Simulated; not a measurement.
The cost of calculations on C5H3F2P

C5H3F2P (SMILES Fc1cpcc(F)c1) has 11 atoms, and is taken here as neutral and with spin multiplicity 1. A run at the CCSD(T)/def2-SVP level (131 basis functions) finished in 19 s, on 2 threads of an Intel Xeon 6975P-C (Granite Rapids). Every run below took under a minute.

Neighbour distances: C–P 1.75 Å, C–F 1.35 Å, C–C 1.40 Å, C–H 1.10 Å. Single points, computed with an electronic-structure code. Each one ran with 2 threads of an Intel Xeon 6975P-C (Granite Rapids).

Method   Basis                       Energy (hartree)  Correlation energy (hartree)  Wall time  Notes
MP2      def2-TZVPP (301 functions)  −732.25498        −1.41481                      15 s       12 frozen orbitals
CCSD(T)  def2-SVP (131 functions)    −731.45987        −1.20015                      19 s       12 frozen orbitals

No cost ratio is given, since the runs differ in settings.

Another geometry was used too. Neighbour distances: C–P 1.73 Å, C–F 1.35 Å, C–C 1.38 Å, C–H 1.08 Å. Single point, run with an electronic-structure code. Settings: def2-SVP (131 functions); no search from other starts. r²SCAN-D4 took 2.5 s on 2 threads of an Intel Xeon 6975P-C (Granite Rapids). Result: energy −732.73991 hartree, HOMO–LUMO gap 4.26 eV.

The CCSD(T)/def2-SVP run was launched with:
    dft run input.yaml --threads 2 --pin off --max-ram 5220MiB --events-out events.jsonl --progress --plain --runs-dir runs

Each time is the wall time of a single run on a host shared with other jobs, which makes it rough. The times of the program are those of a development build of December 2026. Unless noted, its times include a search for a lower state from other starts. Results belong to these settings; their convergence is not shown here.
